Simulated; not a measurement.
# MgB2H4O at 6 levels of theory: results, times and hardware

MgB2H4O has 8 atoms, and is taken here as neutral and with spin multiplicity 1. A run at the CCSD(T)/def2-TZVPP level (181 basis functions) needed 36 s, on 2 threads of an Intel Xeon 6975P-C (Granite Rapids). Every run below took under a minute.

Neighbour distances include: Mg–B 2.18 to 2.51 Å, B–O 1.34 Å, B–B 1.50 Å, O–H 0.96 Å. No bond of normal length joins MgB2H2O and H2, which come within 2.55 Å. Single points, run with an electronic-structure code. Settings: def2-TZVPP (181 functions). Hardware for each run: 2 threads of an Intel Xeon 6975P-C (Granite Rapids).
- PBE-D4: 2.0 s; energy −327.08715 hartree
- r²SCAN-D4: 2.9 s; energy −327.26880 hartree
- B3LYP-D4: 3.3 s; energy −327.41282 hartree
- PBE0-D4: 2.2 s; energy −327.10884 hartree, HOMO–LUMO gap 2.10 eV
- ωB97M-V: 7.5 s; energy −327.29569 hartree
- CCSD(T) (4 frozen orbitals): 36 s; energy −326.83935 hartree, correlation energy −0.73659 hartree

On like hardware and at like settings, r²SCAN-D4 took about 1.4 times as long as PBE-D4, ωB97M-V about 3.7 times and CCSD(T) about 18 times.

The CCSD(T) run was launched with `dft run in.yaml --threads 2 --pin off --events-out ev --progress --plain --max-ram 4352MiB`.

Times are wall-clock times, each measured once on a shared host, where other jobs can slow it. The program was a development build of December 2026, and later builds may differ in speed. Unless noted, its times include a search for a lower state from other starts. Results belong to these settings; their convergence is not shown here.
